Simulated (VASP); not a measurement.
What PBE and r²SCAN cost for ScI2

The system is a crystal of composition ScI2. A run at the r²SCAN level (6 atoms, 6×6×6 k mesh) took 13 min in VASP, with 1 MPI rank on an Intel Xeon 6975P-C (Granite Rapids).

Cell: 6 atoms, space group Ibam, edges of 6.258, 6.248 and 7.347 Å, angles of 64.8°, 115.2° and 90°, 38.24 Å³ per atom. Single point with forces and stress, computed with VASP 6.6.1. Settings: plane waves to 500 eV with PAW (I, Sc_sv); a 6×6×6 k mesh; no spin polarisation. PBE took 6.0 min with 1 MPI rank on an AMD EPYC (Zen 5). Result: no gap, pressure 14.2 GPa, largest force 4.516 eV/Å.

The forces show that the atoms are well away from equilibrium.

Another cell: 6 atoms, space group Ibam, edges of 6.257, 6.246 and 7.345 Å, angles of 64.8°, 115.2° and 90°, 38.21 Å³ per atom. Single point with forces and stress, run with VASP 6.6.1. Settings: plane waves to 550 eV with PAW (I, Sc_sv); a 6×6×6 k mesh; no spin polarisation. r²SCAN took 13 min with 1 MPI rank on an Intel Xeon 6975P-C (Granite Rapids). Result: no gap, pressure 14.3 GPa, largest force 4.778 eV/Å.

The forces show that the atoms are well away from equilibrium. The time of r²SCAN includes a first step with PBE, which took 3.7 min.

Each step of the r²SCAN run was launched with:
    mpirun -np 1 vasp_std > vasp.out

Times are wall-clock times, each measured once on a host shared with other jobs, which makes it rough. Results belong to these settings; their convergence is not shown here.
